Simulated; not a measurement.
# How long does HSE06 take for CuGa32P32?

The system is a supercell of composition CuGa32P32 with a charge of +1 per cell. A run at the HSE06 level (65 atoms, 1×1×1 shifted k mesh) needed 23 s, on one NVIDIA GB200 GPU and 8 threads of an Arm Neoverse V2. Every run below took under a minute.

Cell: 65 atoms, edges of 10.877 Å, angles of 90°, 19.80 Å³ per atom. Single point with forces, populations and analysis of states, run with an electronic-structure code. Settings: plane waves to 420 eV with PAW; a 1×1×1 shifted k mesh; no spin polarisation; symmetry off. HSE06 took 23 s on one NVIDIA GB200 GPU and 8 threads of an Arm Neoverse V2. Result: gap 2.52 eV, largest force 0.115 eV/Å.

Starting cell: 65 atoms, edges of 10.877 Å, angles of 90°, 19.80 Å³ per atom. Its atoms' positions may differ from those above. Relaxation of the atoms, computed with an electronic-structure code. Further output: populations. Settings: plane waves to 420 eV with PAW; a 1×1×1 shifted k mesh; no spin polarisation; symmetry off. PBEsol took 5.3 s on one NVIDIA GB200 GPU and 8 threads of an Arm Neoverse V2. Result: gap 1.61 eV.

The HSE06 run was launched with `dft run in.yaml --threads 8 --pin off --max-ram 118750MiB --runs-dir r --events-out ev --progress --plain --backend cuda --devices 0, --max-vram 170GiB`.

Times are wall-clock times, each measured once on a host shared with other jobs, which makes it rough. Other jobs may have used the GPU too. The times of the program are those of a development build of December 2026. Gaps lie between the cell's highest filled and lowest empty level on the k mesh. Results belong to these settings; their convergence is not shown here.
